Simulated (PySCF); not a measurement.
# What PBE and CAM-B3LYP cost for TmH2O

TmH2O has 4 atoms, and is taken here with a charge of +3 and with spin multiplicity 1. A run at the CAM-B3LYP level (57 basis functions) needed 1.8 s in PySCF, on 2 threads of an Arm Neoverse V1, building on an earlier run.

Neighbour distances: Tm–O 2.14 Å, O–H 1.01 Å. Single points with forces, computed with PySCF 2.14.0. Settings: Tm lcecp-1-SVP with ECP58, O def2-SVP, H def2-SVP (57 functions); density fitting; 12 f electrons in the core, outside the multiplicity; started from an earlier run. Each one ran with 2 threads of an Arm Neoverse V1.
- PBE: 1.6 s; energy −113.74227 hartree, HOMO–LUMO gap 4.91 eV
- revPBE: 1.5 s; energy −113.83426 hartree, HOMO–LUMO gap 4.89 eV
- r²SCAN: 2.1 s; energy −113.80746 hartree, HOMO–LUMO gap 5.97 eV
- CAM-B3LYP: 1.8 s; energy −113.76554 hartree, HOMO–LUMO gap 10.02 eV

No ratio to PBE is drawn for r²SCAN or CAM-B3LYP, because of a start from an earlier run.

The CAM-B3LYP run was launched with `OMP_NUM_THREADS=2 python run.py`.

Times are wall-clock times, each measured once on a host shared with other jobs, which makes it rough. The results hold for the settings shown, and need not be converged.
